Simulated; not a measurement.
# The cost of calculations on CH6SSeSi

CH6SSeSi (SMILES SC[SiH2][SeH]) has 10 atoms, and is taken here as neutral and with spin multiplicity 1. A run at the CCSD(T)/def2-TZVPP level (247 basis functions) needed 3.1 min, on 4 threads of an Arm Neoverse V1.

Neighbour distances include: Si–Se 2.28 Å, C–S 1.81 Å, Si–C 1.88 Å, Se–H 1.47 Å. Single points, computed with an electronic-structure code. Each one ran with 4 threads of an Arm Neoverse V1.

| Method | Basis | Energy (hartree) | Correlation energy (hartree) | HOMO–LUMO gap (eV) | Dipole (D) | Wall time | Notes |
| --- | --- | --- | --- | --- | --- | --- | --- |
| PBE-D4 | def2-TZVPP (247 functions) | −3130.28190 | – | 4.78 | 2.23 | 3.0 s | also forces |
| r²SCAN-D4 | def2-TZVPP (247 functions) | −3130.92862 | – | 5.37 | 2.39 | 6.5 s | also forces |
| B3LYP-D4 | def2-TZVPP (247 functions) | −3131.11136 | – | 6.37 | 2.29 | 6.5 s | also forces |
| PBE0-D4 | def2-TZVPP (247 functions) | −3130.43020 | – | 6.89 | – | 4.3 s |  |
| ωB97X-V | def2-TZVPP (247 functions) | −3130.68065 | – | 11.25 | – | 10 s |  |
| B2PLYP | def2-TZVPP (247 functions) | −3130.34744 | – | – | – | 7.0 s | 20 frozen orbitals |
| MP2 | def2-QZVPP (466 functions) | −3128.89968 | −1.09540 | – | – | 27 s | 20 frozen orbitals |
| CCSD(T) | def2-TZVPP (247 functions) | −3128.57406 | −0.83949 | – | – | 3.1 min | 20 frozen orbitals |

With matching settings and hardware, r²SCAN-D4/def2-TZVPP took about 2.2 times as long as PBE-D4/def2-TZVPP, and B3LYP-D4/def2-TZVPP about 2.2 times. No ratio to PBE-D4/def2-TZVPP is drawn for the other higher levels, since the runs differ in settings.

The CCSD(T)/def2-TZVPP run was launched with `dft run in.yaml --threads 4 --pin off --events-out ev --progress --plain --max-ram 10444MiB`.

Times are wall-clock times, each measured once on a shared host, where other jobs can slow it. The times of the program are those of a development build of December 2026. Unless noted, its times include a search for a lower state from other starts. Results belong to these settings; their convergence is not shown here.
